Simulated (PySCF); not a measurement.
# What ωB97X-D and PBE0 cost for C4H13NOSi

C4H13NOSi (SMILES CN[SiH2]OC(C)C) has 20 atoms, and is taken here as neutral and with spin multiplicity 1. An NMR calculation at the PBE0/pcSseg-1 level (191 basis functions) finished in 53 s in PySCF, on 1 thread of an Arm Neoverse N1.

Neighbour distances include: Si–O 1.67 Å, Si–N 1.72 Å, C–O 1.41 Å, C–N 1.44 Å. NMR calculations, run with PySCF 2.14.0 (with in-house routines). Settings: pcSseg-1 (191 functions); density fitting. Hardware for each run: 1 thread of an Arm Neoverse N1.
- PBE0 (also field gradients): 53 s; mean C shielding 145.5 ppm, mean H shielding 29.06 ppm, HOMO–LUMO gap 7.94 eV
- ωB97X-D: 66 s; mean C shielding 145.7 ppm, mean H shielding 29.20 ppm, HOMO–LUMO gap 11.63 eV

No cost ratio is given, since the runs differ in settings.

Each time is the wall time of a single run on a shared host, where other jobs can slow it. The results hold for the settings shown, and need not be converged.
